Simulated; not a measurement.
# CH3OS: results and run times by method

CH3OS has 6 atoms, and is taken here with a charge of +1 and with spin multiplicity 1. A run at the CCSD(T)/def2-TZVPP level (146 basis functions) finished in 18 s, on 2 threads of an Arm Neoverse V1. Every run below took under a minute.

Neighbour distances include: S–O 1.91 Å, C–O 1.31 Å, S–H 1.35 Å, O–H 0.98 Å. Single points, run with an electronic-structure code. Settings: def2-TZVPP (146 functions). Each one ran with 2 threads of an Arm Neoverse V1.

| Method | Energy (hartree) | Correlation energy (hartree) | HOMO–LUMO gap (eV) | Wall time | Notes |
| --- | --- | --- | --- | --- | --- |
| PBE-D4 | −512.60304 | – | – | 1.3 s |  |
| r²SCAN-D4 | −512.80448 | – | – | 2.7 s |  |
| B3LYP-D4 | −512.92224 | – | – | 1.7 s |  |
| PBE0-D4 | −512.62493 | – | 4.17 | 1.6 s |  |
| ωB97M-V | −512.83086 | – | – | 6.0 s |  |
| CCSD(T) | −512.20749 | −0.60346 | – | 18 s | 7 frozen orbitals |

On like hardware and at like settings, r²SCAN-D4 took about 2.0 times as long as PBE-D4, ωB97M-V about 4.6 times and CCSD(T) about 14 times.

The CCSD(T) run was launched with `dft run in.yaml --threads 2 --pin off --events-out ev --progress --plain --max-ram 4352MiB`.

Each time is the wall time of a single run on a shared host, where other jobs can slow it. The program was a development build of December 2026, and later builds may differ in speed. Unless noted, its times include a search for a lower state from other starts. The results hold for the settings shown, and need not be converged.
